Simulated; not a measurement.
The cost of calculations on C6H3FSe

C6H3FSe (SMILES C#Cc1c[se]cc1F) has 11 atoms, and is taken here as neutral and with spin multiplicity 1. A run at the CCSD(T)/def2-SVP level (145 basis functions) took 1.7 min, on 2 threads of an Arm Neoverse V1. Every run below took under five minutes.

Neighbour distances: C–Se 1.85 to 1.86 Å, C–F 1.33 Å, C–C 1.22 to 1.44 Å, C–H 1.07 to 1.09 Å. Single points, run with an electronic-structure code. Each run used 2 threads of an Arm Neoverse V1.

Method   Basis                       Energy (hartree)  Correlation energy (hartree)  Wall time  Notes
MP2      def2-TZVPP (307 functions)  −2729.70021       −1.44337                      24 s       16 frozen orbitals
CCSD(T)  def2-SVP (145 functions)    −2728.83397       −1.25628                      1.7 min    16 frozen orbitals

No ratio is drawn from the two times, since the runs differ in settings.

Another geometry was used too. Neighbour distances: C–Se 1.85 Å, C–F 1.34 Å, C–C 1.20 to 1.43 Å, C–H 1.05 to 1.07 Å. Single point, run with an electronic-structure code. Settings: def2-SVP (145 functions); no search from other starts. r²SCAN-D4 took 4.8 s on 2 threads of an Arm Neoverse V1. Result: energy −2731.02084 hartree, HOMO–LUMO gap 4.12 eV.

The CCSD(T)/def2-SVP run was launched with:
    dft run input.yaml --threads 2 --pin off --max-ram 5220MiB --events-out events.jsonl --progress --plain --runs-dir runs

Each time is the wall time of a single run on a shared host, where other jobs can slow it. The times of the program are those of a development build of December 2026. Unless noted, its times include a search for a lower state from other starts. Results belong to these settings; their convergence is not shown here.
